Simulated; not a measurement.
# Timings for AlGeH3F: HF and r²SCAN

AlGeH3F has 6 atoms, and is taken here as neutral and with spin multiplicity 2. A run at the r²SCAN-D4/def2-SVP level (79 basis functions) needed 4.2 s, on 1 thread of an Intel Xeon Platinum 8259CL (Cascade Lake).

Neighbour distances: Al–Ge 2.36 Å, Al–F 1.67 Å, Ge–H 1.65 Å. No bond of normal length joins AlGeHF, H and H, which come within 0.83 Å. Single points, computed with an electronic-structure code. Settings: unrestricted. Hardware for each run: 1 thread of an Intel Xeon Platinum 8259CL (Cascade Lake).
- r²SCAN-D4 (def2-SVP, 79 functions; no search from other starts): 4.2 s; energy −2420.57263 hartree
- HF (STO-3G, 35 functions): 0.81 s; energy −2390.42108 hartree

No cost ratio is given, since the runs differ in settings.

The r²SCAN-D4/def2-SVP run was launched with `dft run input.yaml --threads 1 --pin off --max-ram 2610MiB --events-out events.jsonl --progress --plain --runs-dir runs`.

Each time is the wall time of a single run on a host shared with other jobs, which makes it rough. The program was a development build of December 2026, and later builds may differ in speed. Unless noted, its times include a search for a lower state from other starts. Results belong to these settings; their convergence is not shown here.
